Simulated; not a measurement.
# GaGeSiHO: results and run times by method

GaGeSiHO has 5 atoms, and is taken here with a charge of +1 and with spin multiplicity 2. A run at the r²SCAN-D4/def2-SVP level (101 basis functions) finished in 5.4 s, on 2 threads of an Arm Neoverse V2.

Neighbour distances include: Ga–Si 2.88 Å, Ge–O 1.93 Å, Ga–O 2.20 Å, Si–O 1.67 Å. Single points, run with an electronic-structure code. Settings: unrestricted. Each one ran with 2 threads of an Arm Neoverse V2.

| Method | Basis | Energy (hartree) | Wall time | Notes |
| --- | --- | --- | --- | --- |
| r²SCAN-D4 | def2-SVP (101 functions) | −4366.17483 | 5.4 s | no search from other starts |
| HF | STO-3G (51 functions) | −4312.57470 | 16 s |  |

No cost ratio is given, since the runs differ in settings. ⟨S²⟩ of the unrestricted determinant reaches 1.77, against 0.75 for a pure spin state.

The r²SCAN-D4/def2-SVP run was launched with `dft run input.yaml --threads 2 --pin off --max-ram 4350MiB --events-out events.jsonl --progress --plain --runs-dir runs`.

Times are wall-clock times, each measured once on a shared host, where other jobs can slow it. The program was a development build of December 2026, and later builds may differ in speed. Unless noted, its times include a search for a lower state from other starts. Results belong to these settings; their convergence is not shown here.
